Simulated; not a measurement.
# GeSiHO at 10 levels of theory: results, times and hardware

GeSiHO has 4 atoms, and is taken here with a charge of +1 and with spin multiplicity 3, which need not be its ground state. A run at the CCSDT(Q)/cc-pVDZ level (64 basis functions) finished in 2.5 min, on 1 thread of an Arm Neoverse V1. Every run below took under five minutes.

Neighbour distances: Ge–Si 2.37 Å, Si–O 1.58 Å, Ge–H 1.57 Å. Single points, computed with an electronic-structure code. Settings: cc-pVDZ (64 functions); unrestricted. Each run used 1 thread of an Arm Neoverse V1.

| Method | Energy (hartree) | Correlation energy (hartree) | Wall time | Notes |
| --- | --- | --- | --- | --- |
| PBE | −2441.35968 | – | 13 s |  |
| r²SCAN | −2441.81470 | – | 21 s |  |
| HF | −2439.35183 | – | 12 s |  |
| B3LYP | −2441.95412 | – | 13 s |  |
| PBE0 | −2441.42471 | – | 12 s |  |
| ωB97M-V | −2441.73936 | – | 37 s |  |
| B2PLYP | −2441.28755 | – | 15 s | 20 frozen orbitals |
| RPA@PBE | −2439.83917 | −0.54819 | 20 s | 20 frozen orbitals |
| CCSD(T) | −2439.69692 | −0.34509 | 58 s | 20 frozen orbitals |
| CCSDT(Q) | −2439.70195 | −0.35011 | 2.5 min | 20 frozen orbitals |

No ratio to PBE is drawn for the higher levels, because of searches for a lower state. CCSDT(Q) lies 5.03 millihartree below CCSD(T). The T1 diagnostic reaches 0.071, so coupled cluster is less dependable here than usual.

The CCSDT(Q) run was launched with `dft run in.yaml --threads 1 --pin off --events-out ev --progress --plain --max-ram 2393MiB`.

Each time is the wall time of a single run on a host shared with other jobs, which makes it rough. The times of the program are those of a development build of December 2026. Unless noted, its times include a search for a lower state from other starts. Results belong to these settings; their convergence is not shown here.
